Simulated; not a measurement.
# Timings for Ga13Sb14H34: PBE and PBE0

Ga13Sb14H34 has 61 atoms, and is taken here with a charge of +1 and with spin multiplicity 3, which need not be its ground state. A run at the PBE0-D4/def2-SVP level (950 basis functions) took 96 s, on one NVIDIA H100 GPU and 10 threads of an AMD EPYC 7R13 (Zen 3).

Neighbour distances: Ga–Sb 2.63 to 2.76 Å, Sb–H 1.71 to 1.72 Å, Ga–H 1.57 to 1.58 Å. Single points, computed with an electronic-structure code. Settings: def2-SVP (950 functions); unrestricted; no search from other starts; density fitting; core potential. Each one ran with one NVIDIA H100 GPU and 10 threads of an AMD EPYC 7R13 (Zen 3).
- PBE-D4 (started from an earlier run): 26 s; energy −28400.35308 hartree
- PBE0-D4: 96 s; energy −28401.07280 hartree

No cost ratio is given, since the runs differ in settings.

The PBE0-D4 run was launched with `dft run in.yaml --threads 10 --pin off --events-out ev --progress --plain --max-ram 110592MiB --backend cuda --devices 0, --max-vram 75GiB`.

Each time is the wall time of a single run on a shared host, where other jobs can slow it. The times of the program are those of a development build of December 2026. Results belong to these settings; their convergence is not shown here.
